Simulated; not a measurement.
# How long does PBE0 take for CuPNH5?

CuPNH5 has 8 atoms, and is taken here as neutral and with spin multiplicity 3, which need not be its ground state. A run at the PBE0-D4/def2-TZVP level (143 basis functions) took 14 s, on 4 threads of an Arm Neoverse N1. Every run below took under a minute.

Neighbour distances: Cu–P 2.14 Å, Cu–N 1.83 Å, P–H 1.42 to 1.43 Å, N–H 1.02 Å. Single points, run with an electronic-structure code. Settings: def2-TZVP (143 functions); unrestricted; no search from other starts. Each run used 4 threads of an Arm Neoverse N1.

| Method | Energy (hartree) | Wall time | Notes |
| --- | --- | --- | --- |
| PBE-D4 | −2039.08499 | 7.5 s | started from an earlier run |
| r²SCAN-D4 | −2039.48331 | 18 s | started from an earlier run |
| PBE0-D4 | −2039.10251 | 14 s |  |

No ratio to PBE-D4 is drawn for r²SCAN-D4 or PBE0-D4, because of different settings or a start from an earlier run.

The PBE0-D4 run was launched with `dft run in.yaml --threads 4 --pin off --events-out ev --progress --plain --max-ram 3916MiB`.

Times are wall-clock times, each measured once on a host shared with other jobs, which makes it rough. The program was a development build of December 2026, and later builds may differ in speed. The results hold for the settings shown, and need not be converged.
